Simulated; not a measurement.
# CH6BGeLi: results and run times by method

CH6BGeLi has 10 atoms, and is taken here as neutral and with spin multiplicity 1. A run at the CCSD(T)/def2-TZVP level (160 basis functions) needed 44 s, on 2 threads of an Arm Neoverse V1. Every run below took under a minute.

Neighbour distances include: Ge–C 1.94 Å, Li–Ge 2.53 Å, B–C 1.48 Å, Li–C 2.13 Å. Single points, computed with an electronic-structure code. Each one ran with 2 threads of an Arm Neoverse V1.

| Method | Basis | Energy (hartree) | Correlation energy (hartree) | HOMO–LUMO gap (eV) | Dipole (D) | Wall time | Notes |
| --- | --- | --- | --- | --- | --- | --- | --- |
| PBE0 | def2-TZVPD (199 functions) | −2150.73048 | – | 5.20 | 3.90 | 6.9 s | also forces |
| CCSD(T) | def2-TZVP (160 functions) | −2149.50995 | −0.64365 | – | – | 44 s | 11 frozen orbitals |

No cost ratio is given, since the runs differ in settings.

The CCSD(T)/def2-TZVP run was launched with `dft run input.yaml --threads 2 --pin off --max-ram 4350MiB --events-out events.jsonl --progress --plain --runs-dir runs`.

Times are wall-clock times, each measured once on a host shared with other jobs, which makes it rough. The program was a development build of December 2026, and later builds may differ in speed. Unless noted, its times include a search for a lower state from other starts. Results belong to these settings; their convergence is not shown here.
